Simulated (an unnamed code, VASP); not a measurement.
# Timings for DyRuAsO: PBE and r²SCAN

The system is a crystal of composition DyRuAsO. A run at the r²SCAN level (8 atoms, 5×5×3 k mesh) took 35 min in VASP, with 4 MPI ranks on an Intel Xeon Platinum 8488C (Sapphire Rapids).

Cell: 8 atoms, space group Pmmn, edges of 4.008, 4.020 and 8.005 Å, angles of 90°, 16.12 Å³ per atom. Single point with forces, stress and fields on a grid, computed with the unnamed code. Settings: plane waves to 420 eV with PAW; a 5×5×3 k mesh; spin-polarised; PBE+U (U = 4.6 eV on Dy). Result: no gap, pressure 4.3 GPa, net moment 9.99 μB.

Another cell: 8 atoms, space group Pmmn, edges of 3.968, 3.955 and 7.900 Å, angles of 90°, 15.50 Å³ per atom. Single point with forces, stress, populations and fields on a grid, computed with VASP 6.6.1. Settings: plane waves to 800 eV with PAW (As, Dy, O, Ru_pv); a 5×5×3 k mesh; spin-polarised. r²SCAN took 35 min with 4 MPI ranks on an Intel Xeon Platinum 8488C (Sapphire Rapids). Result: no gap, pressure 9.1 GPa, largest force 0.676 eV/Å.

The forces show that the atoms are well away from equilibrium. The time of r²SCAN includes a first step with PBE, which took 14 min.

Each step of the r²SCAN run was launched with `mpirun -np 4 vasp_std > vasp.out`.

Each time is the wall time of a single run on a host shared with other jobs, which makes it rough. Some runs may not have reached the lowest state. Results belong to these settings; their convergence is not shown here.
